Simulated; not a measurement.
How long does G₀W₀@PBE take for LiAlSe2?

The system is a crystal of composition LiAlSe2. A run at the G₀W₀@PBE level (4 atoms, 4×4×4 k mesh) took 16 min, on 2 threads of an AMD EPYC 9R45 (Zen 5).

Cell: 4 atoms, space group R3m, edges of 7.123 Å, angles of 32.4°, 23.11 Å³ per atom. Single points, run with an electronic-structure code. Settings: no spin polarisation.

Method       Basis        k mesh  Gap (eV)  Pressure (GPa)  Largest force (eV/Å)  Wall time  Hardware                          Notes
PBE          PAW, 420 eV  6×6×6   0.80      –               –                     11 s       4 threads, Arm Neoverse V2        also bands on a path, fields on a grid and Wannier functions
r²SCAN       PAW, 500 eV  6×6×6   1.33      –               –                     8.8 s      4 threads, Arm Neoverse V2        also bands on a path and Wannier functions
HSE06        PAW, 420 eV  4×4×4   1.72      0.1             0.043                 42 s       4 threads, Arm Neoverse V2        also forces, stress and bands on a path
G₀W₀@HSE06   PAW, 420 eV  4×4×4   2.69      –               –                     5.6 min    2 threads, AMD EPYC 9R45 (Zen 5)  347 empty bands; screening to 140 eV; contour deformation
G₀W₀@PBE     PAW, 420 eV  4×4×4   2.32      –               –                     16 min     2 threads, AMD EPYC 9R45 (Zen 5)  638 empty bands; screening to 210 eV; contour deformation
G₀W₀@r²SCAN  PAW, 500 eV  4×4×4   2.50      –               –                     4.0 min    2 threads, AMD EPYC 9R45 (Zen 5)  347 empty bands; screening to 140 eV; contour deformation

No ratio to PBE is drawn for the higher levels, since the runs differ in hardware or settings. The 2.69 eV of G₀W₀@HSE06 is a quasiparticle gap; its starting point has 1.72 eV.

The G₀W₀@PBE run was launched with:
    dft run input.yaml --threads 2 --pin off --max-ram 3686MiB --backend cpu --events-out ev --progress --plain --runs-dir out

Each time is the wall time of a single run on a shared host, where other jobs can slow it. The program was a development build of December 2026, and later builds may differ in speed. Gaps are read on the k mesh, which can miss the band edges. The results hold for the settings shown, and need not be converged.
